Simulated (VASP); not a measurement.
Timings for LuRh3B: LDA, r²SCAN and more

The system is a crystal of composition LuRh3B. A relaxation of cell and atoms at the r²SCAN level (5 atoms, 8×8×8 k mesh) took 19 min in VASP, with 1 MPI rank on an Intel Xeon (Emerald Rapids).

Starting cell: 5 atoms, space group Pm-3m, edges of 4.120 Å, angles of 90°, 13.99 Å³ per atom. Relaxations of cell and atoms, run with VASP 6.6.1. Settings: plane waves to 600 eV with PAW (B, Lu, Rh_pv); no spin polarisation.

Method  k mesh  Relaxed volume (Å³/atom)  Gap (eV)  Wall time  Hardware
LDA     6×6×6   13.73                     none      3.0 min    1 MPI rank, AMD EPYC (Zen 5)
PBEsol  6×6×6   14.02                     none      2.9 min    1 MPI rank, AMD EPYC (Zen 5)
r²SCAN  8×8×8   14.28                     none      19 min     1 MPI rank, Intel Xeon (Emerald Rapids)

No ratio to LDA is drawn for r²SCAN, since the runs differ in hardware and settings. The time of r²SCAN includes a first step with PBE, which took 65 s.

Each step of the r²SCAN run was launched with:
    mpirun -np 1 vasp_std > vasp.out

Times are wall-clock times, each measured once on a shared host, where other jobs can slow it. The results hold for the settings shown, and need not be converged.
